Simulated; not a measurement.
SiH4SO3: results and run times by method

SiH4SO3 has 9 atoms, and is taken here as neutral and with spin multiplicity 1. A run at the CCSD(T)/def2-TZVPP level (233 basis functions) took 98 s, on 4 threads of an Arm Neoverse V2. Every run below took under five minutes.

Neighbour distances: Si–S 1.97 Å, Si–O 1.64 to 1.93 Å, O–H 0.96 to 0.98 Å. The geometry need not be a minimum. Single points, run with an electronic-structure code. Hardware for each run: 4 threads of an Arm Neoverse V2.

Method     Basis                       Energy (hartree)  Correlation energy (hartree)  HOMO–LUMO gap (eV)  Wall time  Notes
LDA        def2-TZVPP (233 functions)  −911.90735        –                             –                   0.95 s
PBE-D4     def2-TZVPP (233 functions)  −915.49488        –                             –                   1.4 s
B97M-V     def2-TZVPP (233 functions)  −915.80295        –                             –                   6.5 s
r²SCAN-D4  def2-TZVPP (233 functions)  −915.89011        –                             –                   3.3 s
HF         STO-3G (37 functions)       −902.61236        –                             –                   0.10 s
B3LYP-D4   def2-TZVPP (233 functions)  −916.09464        –                             –                   2.1 s
PBE0-D4    def2-TZVPP (233 functions)  −915.55301        –                             6.17                2.3 s
ωB97M-V    def2-TZVPP (233 functions)  −915.94494        –                             –                   6.5 s
PBE-QIDH   def2-TZVPP (233 functions)  −915.35222        –                             –                   4.1 s      13 frozen orbitals
MP2        def2-QZVPP (431 functions)  −914.80575        −1.10765                      –                   15 s       13 frozen orbitals
RPA@PBE    def2-TZVPP (233 functions)  −915.18646        −1.58331                      –                   3.6 s      13 frozen orbitals
CCSD(T)    def2-TZVPP (233 functions)  −914.75119        −1.08463                      –                   98 s       13 frozen orbitals

At the same numerical settings on the same kind of machine, PBE-QIDH/def2-TZVPP took about 2.8 times as long as PBE-D4/def2-TZVPP, RPA@PBE/def2-TZVPP about 2.5 times and CCSD(T)/def2-TZVPP about 67 times. No ratio to PBE-D4/def2-TZVPP is drawn for MP2/def2-QZVPP, since the runs differ in settings.

The CCSD(T)/def2-TZVPP run was launched with:
    dft run in.yaml --threads 4 --pin off --events-out ev --progress --plain --max-ram 9574MiB

Times are wall-clock times, each measured once on a shared host, where other jobs can slow it. The times of the program are those of a development build of December 2026. Unless noted, its times include a search for a lower state from other starts. Results belong to these settings; their convergence is not shown here.
